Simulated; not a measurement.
# SiNH5Se: results and run times by method

SiNH5Se (SMILES [SiH3]N[SeH]) has 8 atoms, and is taken here as neutral and with spin multiplicity 1. A run at the r²SCAN-D4/def2-SVP level (89 basis functions) finished in 2.8 s, on 1 thread of an Arm Neoverse V1. Every run below took under ten seconds.

Neighbour distances include: N–Se 1.85 Å, Si–N 1.75 Å, Se–H 1.46 Å, Si–H 1.46 to 1.47 Å. Single points, computed with an electronic-structure code. Hardware for each run: 1 thread of an Arm Neoverse V1.
- r²SCAN-D4 (def2-SVP, 89 functions; no search from other starts): 2.8 s; energy −2748.29787 hartree
- HF (STO-3G, 37 functions): 0.80 s; energy −2715.79639 hartree

No cost ratio is given, since the runs differ in settings.

The r²SCAN-D4/def2-SVP run was launched with `dft run input.yaml --threads 1 --pin off --max-ram 2610MiB --events-out events.jsonl --progress --plain --runs-dir runs`.

Each time is the wall time of a single run on a host shared with other jobs, which makes it rough. The times of the program are those of a development build of December 2026. Unless noted, its times include a search for a lower state from other starts. Results belong to these settings; their convergence is not shown here.
